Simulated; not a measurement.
# TiHSCl3: results and run times by method

TiHSCl3 has 6 atoms, and is taken here with a charge of +1 and with spin multiplicity 2. A run at the CCSD(T)/def2-QZVPP level (403 basis functions) finished in 67 s, on one NVIDIA H100 GPU and 2 threads of an AMD EPYC 7R13 (Zen 3).

Neighbour distances: Ti–Cl 2.15 to 2.17 Å, Ti–S 2.25 Å, S–H 1.36 Å. The geometry need not be a minimum. Single points, computed with an electronic-structure code. Settings: unrestricted.

| Method | Basis | Energy (hartree) | Correlation energy (hartree) | Wall time | Hardware | Notes |
| --- | --- | --- | --- | --- | --- | --- |
| PBE | def2-TZVP (199 functions) | −2627.86492 | – | 12 s | 2 threads, AMD EPYC 7R13 (Zen 3) |  |
| r²SCAN | def2-TZVP (199 functions) | −2628.66668 | – | 25 s | 2 threads, AMD EPYC 7R13 (Zen 3) |  |
| B3LYP | def2-TZVP (199 functions) | −2628.86941 | – | 19 s | 2 threads, AMD EPYC 7R13 (Zen 3) |  |
| PBE0 | def2-TZVP (199 functions) | −2627.99303 | – | 13 s | 2 threads, AMD EPYC 7R13 (Zen 3) |  |
| ωB97M-V | def2-TZVP (199 functions) | −2628.62632 | – | 35 s | 2 threads, AMD EPYC 7R13 (Zen 3) |  |
| B2PLYP | def2-TZVP (199 functions) | −2628.02566 | – | 20 s | 2 threads, AMD EPYC 7R13 (Zen 3) | 29 frozen orbitals |
| CCSD(T) | def2-TZVPP (246 functions) | −2625.94188 | −0.99010 | 26 s | 1 × NVIDIA H100 + 2 threads, AMD EPYC 7R13 (Zen 3) | 29 frozen orbitals |
| CCSD(T) | def2-QZVPP (403 functions) | −2626.08196 | −1.06460 | 67 s | 1 × NVIDIA H100 + 2 threads, AMD EPYC 7R13 (Zen 3) | 29 frozen orbitals |

No ratio to PBE/def2-TZVP is drawn for the higher levels, because of different hardware or settings or searches for a lower state.

The CCSD(T)/def2-QZVPP run was launched with `dft run in.yaml --threads 2 --pin off --events-out ev --progress --plain --max-ram 34560MiB --backend cuda --devices 0, --max-vram 37GiB`.

Times are wall-clock times, each measured once on a host shared with other jobs, which makes it rough. Other jobs may have used the GPU too. The program was a development build of December 2026, and later builds may differ in speed. Unless noted, its times include a search for a lower state from other starts. The results hold for the settings shown, and need not be converged.
